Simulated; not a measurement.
How long does CCSDT(Q) take for CHAlN?

CHAlN has 4 atoms, and is taken here with a charge of +1 and with spin multiplicity 3, which need not be its ground state. A run at the CCSDT(Q)/cc-pVTZ level (108 basis functions) needed 60 s, on one NVIDIA H100 GPU and 2 threads of an AMD EPYC 7R13 (Zen 3). Every run below took under five minutes.

Neighbour distances: Al–N 1.82 Å, C–N 1.19 Å, Al–H 1.59 Å. Single points, run with an electronic-structure code.

Method            Basis                       Energy (hartree)  Correlation energy (hartree)  Wall time  Hardware                                            Notes
PBE               cc-pVTZ (108 functions)     −335.22481        –                             13 s       1 × NVIDIA H100 + 2 threads, AMD EPYC 7R13 (Zen 3)  unrestricted
r²SCAN            cc-pVTZ (108 functions)     −335.39373        –                             14 s       1 × NVIDIA H100 + 2 threads, AMD EPYC 7R13 (Zen 3)  unrestricted
HF                cc-pVTZ (108 functions)     −334.47270        –                             7.0 s      1 thread, AMD EPYC 7R13 (Zen 3)                     unrestricted
B3LYP             cc-pVTZ (108 functions)     −335.48923        –                             8.0 s      1 × NVIDIA H100 + 2 threads, AMD EPYC 7R13 (Zen 3)  unrestricted
HSE06             cc-pVTZ (108 functions)     −335.22746        –                             7.0 s      1 × NVIDIA H100 + 2 threads, AMD EPYC 7R13 (Zen 3)  unrestricted
ωB97M-V           cc-pVTZ (108 functions)     −335.41373        –                             8.0 s      1 × NVIDIA H100 + 2 threads, AMD EPYC 7R13 (Zen 3)  unrestricted
B2PLYP            cc-pVTZ (108 functions)     −335.27981        –                             6.5 s      1 × NVIDIA H100 + 2 threads, AMD EPYC 7R13 (Zen 3)  7 frozen orbitals; unrestricted
MP2               cc-pVDZ (51 functions)      −334.68872        −0.25211                      2.9 s      1 thread, Arm Neoverse V1                           7 frozen orbitals; unrestricted; also forces
RPA@PBE           cc-pVTZ (108 functions)     −335.03510        −0.63887                      19 s       1 × NVIDIA H100 + 2 threads, AMD EPYC 7R13 (Zen 3)  7 frozen orbitals; unrestricted
SC-NEVPT2(10,10)  cc-pVDZ (51 functions)      −334.71044        –                             41 s       1 thread, Arm Neoverse V1                           frozen core; restricted open-shell
CCSD(T)           cc-pVTZ (108 functions)     −334.84330        −0.37059                      12 s       1 × NVIDIA H100 + 2 threads, AMD EPYC 7R13 (Zen 3)  7 frozen orbitals; unrestricted
CCSD(T)           def2-QZVPP (214 functions)  −334.87394        −0.38965                      81 s       4 threads, Arm Neoverse V1                          7 frozen orbitals; unrestricted
CCSDT(Q)          cc-pVTZ (108 functions)     −334.84829        −0.37557                      60 s       1 × NVIDIA H100 + 2 threads, AMD EPYC 7R13 (Zen 3)  7 frozen orbitals; unrestricted

No ratio to PBE/cc-pVTZ is drawn for the higher levels, because of different hardware or settings or searches for a lower state. ⟨S²⟩ of the unrestricted determinant reaches 2.46, against 2.00 for a pure spin state. CCSDT(Q)/cc-pVTZ lies 4.99 millihartree below CCSD(T)/cc-pVTZ. The T1 diagnostic reaches 0.076, so coupled cluster is less dependable here than usual.

The CCSDT(Q)/cc-pVTZ run was launched with:
    dft run in.yaml --threads 2 --pin off --events-out ev --progress --plain --max-ram 24576MiB --backend cuda --devices 0, --max-vram 18GiB

Each time is the wall time of a single run on a shared host, where other jobs can slow it. Other jobs may have used the GPU too. The program was a development build of December 2026, and later builds may differ in speed. Unless noted, its times include a search for a lower state from other starts. Results belong to these settings; their convergence is not shown here.
